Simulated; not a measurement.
# How long does CCSD(T) take for CH7GaOSi?

CH7GaOSi has 11 atoms, and is taken here with a charge of +1 and with spin multiplicity 2. A run at the CCSD(T)/def2-TZVPP level (250 basis functions) finished in 12 s, on one NVIDIA H100 GPU and 2 threads of an AMD EPYC 7R13 (Zen 3).

Neighbour distances include: Ga–Si 2.84 Å, Ga–O 2.24 Å, Ga–C 2.02 Å, Si–O 1.70 Å. Single points, run with an electronic-structure code. Settings: unrestricted.

| Method | Basis | Energy (hartree) | Correlation energy (hartree) | Wall time | Hardware | Notes |
| --- | --- | --- | --- | --- | --- | --- |
| PBE-D4 | def2-TZVPP (250 functions) | −2331.06649 | – | 15 s | 2 threads, AMD EPYC 7R13 (Zen 3) |  |
| r²SCAN-D4 | def2-TZVPP (250 functions) | −2331.55242 | – | 25 s | 2 threads, AMD EPYC 7R13 (Zen 3) |  |
| B3LYP-D4 | def2-TZVPP (250 functions) | −2331.73654 | – | 20 s | 2 threads, AMD EPYC 7R13 (Zen 3) |  |
| PBE0-D4 | def2-TZVPP (250 functions) | −2331.14194 | – | 19 s | 2 threads, AMD EPYC 7R13 (Zen 3) |  |
| ωB97M-V | def2-TZVPP (250 functions) | −2331.45890 | – | 52 s | 2 threads, AMD EPYC 7R13 (Zen 3) |  |
| B2PLYP | def2-TZVPP (250 functions) | −2331.06641 | – | 38 s | 2 threads, AMD EPYC 7R13 (Zen 3) | 16 frozen orbitals |
| MP2 | def2-QZVPP (483 functions) | −2329.86062 | −1.02176 | 10 s | 1 × NVIDIA H100 + 2 threads, AMD EPYC 7R13 (Zen 3) | 16 frozen orbitals |
| CCSD(T) | def2-TZVPP (250 functions) | −2329.58940 | −0.80669 | 12 s | 1 × NVIDIA H100 + 2 threads, AMD EPYC 7R13 (Zen 3) | 16 frozen orbitals |

No ratio to PBE-D4/def2-TZVPP is drawn for the higher levels, because of different hardware or settings or searches for a lower state.

The CCSD(T)/def2-TZVPP run was launched with `dft run in.yaml --threads 2 --pin off --events-out ev --progress --plain --max-ram 22528MiB --backend cuda --devices 0, --max-vram 18GiB`.

Each time is the wall time of a single run on a shared host, where other jobs can slow it. Other jobs may have used the GPU too. The times of the program are those of a development build of December 2026. Unless noted, its times include a search for a lower state from other starts. The results hold for the settings shown, and need not be converged.
